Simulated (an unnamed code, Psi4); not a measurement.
# Timings for CHO2S: r²SCAN and more

CHO2S (SMILES O=C(O)[S]) has 5 atoms, and is taken here as neutral and with spin multiplicity 2. A run at the MP3/def2-SVPD level (101 basis functions) finished in Psi4, on 1 thread of an Intel Xeon Platinum 8259CL (Cascade Lake).

Neighbour distances: C–S 1.73 Å, C–O 1.23 to 1.34 Å, O–H 0.98 Å. Single points, computed with the unnamed code. Settings: unrestricted. Each run used 1 thread of an Intel Xeon 6975P-C (Granite Rapids).

| Method | Basis | Energy (hartree) | Correlation energy (hartree) | Dipole (D) | Wall time | Notes |
| --- | --- | --- | --- | --- | --- | --- |
| PBE0 | def2-TZVPD (172 functions) | −587.07477 | – | 1.67 | 7.8 s | also forces |
| MP2 | def2-TZVPP (149 functions) | −586.54868 | −0.76277 | – | 9.9 s | 8 frozen orbitals |
| CCSD(T) | def2-SVP (65 functions) | −586.05546 | −0.63933 | – | 4.5 s | 8 frozen orbitals |

No ratio to PBE0/def2-TZVPD is drawn for MP2/def2-TZVPP or CCSD(T)/def2-SVP, since the runs differ in settings.

Another geometry was used too. Neighbour distances: C–S 1.67 Å, C–O 1.22 to 1.39 Å, O–H 0.97 Å. Single points, run with Psi4 1.11. Settings: def2-SVPD (101 functions); unrestricted. Each run used 1 thread of an Intel Xeon Platinum 8259CL (Cascade Lake).

| Method | Energy (hartree) | Correlation energy (hartree) | Dipole (D) | Notes |
| --- | --- | --- | --- | --- |
| ωB97X-V | −586.94026 | – | 1.33 |  |
| DSD-PBEP86 | −586.40462 | – | – | 8 frozen orbitals |
| MP3 | −586.06587 | −0.63694 | – | 8 frozen orbitals |

Another geometry was used too. Neighbour distances: C–S 1.77 Å, C–O 1.19 to 1.32 Å, O–H 0.97 Å. Single point, computed with the unnamed code. Settings: def2-SVP (65 functions); unrestricted; no search from other starts. r²SCAN-D4 took 1.3 s on 1 thread of an Intel Xeon 6975P-C (Granite Rapids). Result: energy −586.93503 hartree.

The MP3/def2-SVPD run was launched with `python run.py`.

Each time is the wall time of a single run on a shared host, where other jobs can slow it. The unnamed code was a development build of December 2026, and later builds may differ in speed. Unless noted, its times include a search for a lower state from other starts. Results belong to these settings; their convergence is not shown here.
